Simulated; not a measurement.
# HfSn3O8: results and run times by method

The system is a crystal of composition HfSn3O8. A run at the HSE06 level (12 atoms, 4×2×4 k mesh) needed 70 s, on one NVIDIA H100 GPU and 2 threads of an AMD EPYC 7R13 (Zen 3). Every run below took under five minutes.

Cell: 12 atoms, space group Pmm2, edges of 3.517, 7.206 and 5.382 Å, angles of 90°, 11.37 Å³ per atom. Single points with forces, stress and bands on a path, computed with an electronic-structure code. Settings: no spin polarisation. Each run used one NVIDIA H100 GPU and 2 threads of an AMD EPYC 7R13 (Zen 3).

| Method | Basis | k mesh | Gap (eV) | Pressure (GPa) | Largest force (eV/Å) | Wall time | Notes |
| --- | --- | --- | --- | --- | --- | --- | --- |
| PBE | PAW, 420 eV | 8×4×6 | 1.80 | 7.6 | 0.286 | 7.7 s |  |
| r²SCAN | PAW, 500 eV | 8×4×6 | 2.37 | 0.0 | 0.002 | 9.5 s | also fields on a grid |
| HSE06 | PAW, 420 eV | 4×2×4 | 3.25 | −1.6 | 0.167 | 70 s | also fields on a grid |
| PBE0 | PAW, 420 eV | 4×2×4 | 3.97 | −1.6 | 0.176 | 60 s | also fields on a grid |

No ratio to PBE is drawn for r²SCAN, HSE06 or PBE0, since the runs differ in settings.

Starting cell: 12 atoms, space group Pmm2, edges of 3.548, 7.305 and 5.475 Å, angles of 90°, 11.82 Å³ per atom. Relaxations of cell and atoms, run with an electronic-structure code. Settings: a 6×4×4 k mesh; no spin polarisation. Each run used one NVIDIA H100 GPU and 2 threads of an AMD EPYC 7R13 (Zen 3).

| Method | Basis | Relaxed volume (Å³/atom) | Gap (eV) | Wall time |
| --- | --- | --- | --- | --- |
| PBEsol | PAW, 420 eV | 11.34 | 1.64 | 36 s |
| r²SCAN | PAW, 500 eV | 11.37 | 2.37 | 41 s |

No ratio is drawn from the two times, since the runs differ in settings.

Each time is the wall time of a single run on a host shared with other jobs, which makes it rough. Other jobs may have used the GPU too. The program was a development build of December 2026, and later builds may differ in speed. Gaps are read on the k mesh, which can miss the band edges. The results hold for the settings shown, and need not be converged.
